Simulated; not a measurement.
# MgTiSiO5 at 2 levels of theory: results, times and hardware

The system is a periodic cell of composition MgTiSiO5. A run at the r²SCAN level (16 atoms, 5×5×4 k mesh) finished in 3.9 min, on 1 thread of an Arm Neoverse V1.

Cell: 16 atoms, space group P1, edges of 5.195, 5.431 and 7.094 Å, angles of 105.2°, 102° and 107.9°, 10.90 Å³ per atom. Single points with forces, stress, populations and field gradients, run with an electronic-structure code. Settings: a 5×5×4 k mesh; no spin polarisation. Each run used 1 thread of an Arm Neoverse V1.
- PBE (plane waves to 420 eV with PAW): 1.7 min; gap 2.97 eV, pressure −0.5 GPa, largest force 0.089 eV/Å
- r²SCAN (plane waves to 500 eV with PAW; also fields on a grid): 3.9 min; gap 3.36 eV, pressure −5.9 GPa, largest force 0.397 eV/Å

No ratio is drawn from the two times, since the runs differ in settings.

The r²SCAN run was launched with `dft run input.yaml --threads 1 --pin off --max-ram 2560MiB --backend cpu --events-out ev --progress --plain --runs-dir out`.

Each time is the wall time of a single run on a host shared with other jobs, which makes it rough. The times of the program are those of a development build of December 2026. Gaps are read on the k mesh, which can miss the band edges. The results hold for the settings shown, and need not be converged.
